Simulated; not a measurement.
# CH4FInS: results and run times by method

CH4FInS (SMILES FC[S][InH2]) has 8 atoms, and is taken here as neutral and with spin multiplicity 1. A run at the CCSD(T)/def2-TZVPP level (210 basis functions) finished in 60 s, on 4 threads of an Intel Xeon Platinum 8259CL (Cascade Lake). Every run below took under five minutes.

Neighbour distances include: In–S 2.40 Å, C–S 1.80 Å, C–F 1.38 Å, In–H 1.71 Å. Single points, run with an electronic-structure code. Settings: core potential. Each run used 4 threads of an Intel Xeon Platinum 8259CL (Cascade Lake).

| Method | Basis | Energy (hartree) | Correlation energy (hartree) | HOMO–LUMO gap (eV) | Dipole (D) | Wall time | Notes |
| --- | --- | --- | --- | --- | --- | --- | --- |
| LDA | def2-TZVPP (210 functions) | −726.04800 | – | 3.62 | – | 1.1 s |  |
| revPBE-D4 | def2-TZVPP (210 functions) | −728.70260 | – | 3.78 | – | 1.6 s |  |
| B97M-V | def2-TZVPP (210 functions) | −728.62165 | – | 4.06 | – | 5.5 s |  |
| r²SCAN-D4 | def2-TZVPP (210 functions) | −728.73286 | – | 4.21 | 1.64 | 3.2 s | also forces |
| HSE06-D4 | def2-TZVPP (210 functions) | −728.45944 | – | 4.82 | – | 2.7 s |  |
| LC-ωPBE | def2-TZVPP (210 functions) | −728.59169 | – | 10.12 | – | 2.3 s |  |
| PBE0-D4 | def2-TZVPP (210 functions) | −728.47498 | – | 5.58 | – | 2.4 s |  |
| B2PLYP | def2-TZVPP (210 functions) | −728.31812 | – | – | – | 4.3 s | 11 frozen orbitals |
| MP2 | def2-QZVPP (386 functions) | −727.59149 | −1.12623 | – | – | 13 s | 11 frozen orbitals |
| RPA@PBE | def2-TZVPP (210 functions) | −727.76939 | −1.38594 | – | – | 3.9 s | 11 frozen orbitals |
| CCSD(T) | def2-TZVPP (210 functions) | −727.39378 | −0.94734 | – | – | 60 s | 11 frozen orbitals |

At the same numerical settings on the same kind of machine, B2PLYP/def2-TZVPP took about 4.1 times as long as LDA/def2-TZVPP, RPA@PBE/def2-TZVPP about 3.7 times and CCSD(T)/def2-TZVPP about 57 times. No ratio to LDA/def2-TZVPP is drawn for r²SCAN-D4/def2-TZVPP or MP2/def2-QZVPP, since the runs differ in settings.

The CCSD(T)/def2-TZVPP run was launched with `dft run in.yaml --threads 4 --pin off --events-out ev --progress --plain --max-ram 10444MiB`.

Times are wall-clock times, each measured once on a shared host, where other jobs can slow it. The program was a development build of December 2026, and later builds may differ in speed. Unless noted, its times include a search for a lower state from other starts. The results hold for the settings shown, and need not be converged.
